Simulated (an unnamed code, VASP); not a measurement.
# The cost of calculations on SrCa9F20

The system is an interface cell of composition SrCa9F20. A run at the HSE06 level (30 atoms, 4×4×1 k mesh) finished in 18 s in the unnamed code, on one NVIDIA GB300 GPU and 8 threads of an Arm Neoverse V2.

Cell: 30 atoms, edges of 3.833, 3.833 and 27.401 Å, angles of 90°. Single point with forces, populations and analysis of states, computed with the unnamed code. Settings: plane waves to 420 eV with PAW; a 4×4×1 k mesh; no spin polarisation. HSE06 took 18 s on one NVIDIA GB300 GPU and 8 threads of an Arm Neoverse V2. Result: gap 9.37 eV, largest force 0.013 eV/Å.

The cell is the same as above. Single point with forces, stress and fields on a grid, run with VASP 6.6.1. Settings: plane waves to 520 eV with PAW (Ca_sv, F, Sr_sv); a 6×6×1 k mesh; no spin polarisation; PBEsol. Result: gap 7.09 eV, largest force 0.019 eV/Å.

A busy host probably lengthened the run of PBEsol.

Times are wall-clock times, each measured once on a host shared with other jobs, which makes it rough. Other jobs may have used the GPU too. The unnamed code was a development build of December 2026, and later builds may differ in speed. Gaps lie between the cell's highest filled and lowest empty level on the k mesh. Results belong to these settings; their convergence is not shown here.
